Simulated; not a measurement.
# The cost of calculations on CdGe63

The system is a supercell of composition CdGe63 with a charge of −2 per cell. A run at the r²SCAN level (64 atoms, 2×2×2 shifted k mesh) finished in 2.4 min, on 8 threads of an Intel Xeon Platinum 8259CL (Cascade Lake). Every run below took under ten minutes.

Starting cell: 64 atoms, edges of 11.351 Å, angles of 90°, 22.85 Å³ per atom. Relaxation of the atoms, run with an electronic-structure code. Further output: field gradients. Settings: plane waves to 420 eV with PAW; a 2×2×2 shifted k mesh; no spin polarisation. PBEsol took 5.3 min on 8 threads of an Intel Xeon Platinum 8259CL (Cascade Lake). Result: gap 0.30 eV.

Cell: 64 atoms, edges of 11.351 Å, angles of 90°, 22.85 Å³ per atom. Its atoms' positions may differ from those above. Single point with forces and field gradients, computed with an electronic-structure code. Settings: plane waves to 500 eV with PAW; a 2×2×2 shifted k mesh; no spin polarisation. r²SCAN took 2.4 min on 8 threads of an Intel Xeon Platinum 8259CL (Cascade Lake). Result: gap 0.62 eV, largest force 0.106 eV/Å.

The r²SCAN run was launched with `dft run input.yaml --threads 8 --pin off --max-ram 24576MiB --backend cpu --events-out ev --progress --plain --runs-dir out`.

Times are wall-clock times, each measured once on a shared host, where other jobs can slow it. The times of the program are those of a development build of December 2026. Gaps lie between the cell's highest filled and lowest empty level on the k mesh. The results hold for the settings shown, and need not be converged.
